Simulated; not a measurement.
SnH3S: results and run times by method

SnH3S (SMILES [S][SnH3]) has 5 atoms, and is taken here as neutral and with spin multiplicity 2. A run at the CCSD(T)/def2-TZVPP level (134 basis functions) finished in 49 s, on 2 threads of an Arm Neoverse V2. Every run below took under a minute.

Neighbour distances: Sn–S 2.40 Å, Sn–H 1.70 Å. Single points, run with an electronic-structure code. Settings: def2-TZVPP (134 functions); unrestricted; core potential. Each one ran with 2 threads of an Arm Neoverse V2.

Method     Energy (hartree)  Correlation energy (hartree)  Wall time  Notes
PBE-D4     −614.08184        –                             7.0 s
r²SCAN-D4  −614.31496        –                             20 s
B3LYP-D4   −614.36376        –                             9.0 s
PBE0-D4    −614.12863        –                             8.0 s
ωB97M-V    −614.17941        –                             33 s
CCSD(T)    −613.14468        −0.52376                      49 s       9 frozen orbitals

No ratio to PBE-D4 is drawn for the higher levels, because of different settings or searches for a lower state.

The CCSD(T) run was launched with:
    dft run in.yaml --threads 2 --pin off --events-out ev --progress --plain --max-ram 4352MiB

Each time is the wall time of a single run on a shared host, where other jobs can slow it. The times of the program are those of a development build of December 2026. Unless noted, its times include a search for a lower state from other starts. The results hold for the settings shown, and need not be converged.
